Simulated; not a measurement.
How long does MP2 take for CH3AlFO2?

CH3AlFO2 has 8 atoms, and is taken here with a charge of +1 and with spin multiplicity 1. A run at the MP2/def2-TZVPP level (208 basis functions) finished in 3.9 s, on 2 threads of an Arm Neoverse V1. Every run below took under ten seconds.

Neighbour distances include: Al–F 1.66 Å, Al–O 1.91 Å, Al–C 2.20 Å, C–O 1.11 Å. Single points, computed with an electronic-structure code. Each one ran with 2 threads of an Arm Neoverse V1.

Method   Basis                       Energy (hartree)  Correlation energy (hartree)  HOMO–LUMO gap (eV)  Wall time  Notes
PBE0     def2-TZVPD (227 functions)  −532.18679        –                             7.42                7.2 s      also forces
MP2      def2-TZVPP (208 functions)  −531.65514        −0.93174                      –                   3.9 s      9 frozen orbitals
CCSD(T)  def2-SVP (89 functions)     −531.04926        −0.77521                      –                   5.1 s      9 frozen orbitals

No ratio to PBE0/def2-TZVPD is drawn for MP2/def2-TZVPP or CCSD(T)/def2-SVP, since the runs differ in settings.

Another geometry was used too. Neighbour distances include: Al–F 1.63 Å, Al–O 1.82 Å, Al–C 2.16 Å, C–O 1.11 Å. Single point, run with an electronic-structure code. Settings: def2-SVP (89 functions); no search from other starts. r²SCAN-D4 took 1.5 s on 2 threads of an Arm Neoverse V1. Result: energy −531.99164 hartree.

The MP2/def2-TZVPP run was launched with:
    dft run input.yaml --threads 2 --pin off --max-ram 4350MiB --events-out events.jsonl --progress --plain --runs-dir runs

Each time is the wall time of a single run on a shared host, where other jobs can slow it. The times of the program are those of a development build of December 2026. Unless noted, its times include a search for a lower state from other starts. Results belong to these settings; their convergence is not shown here.
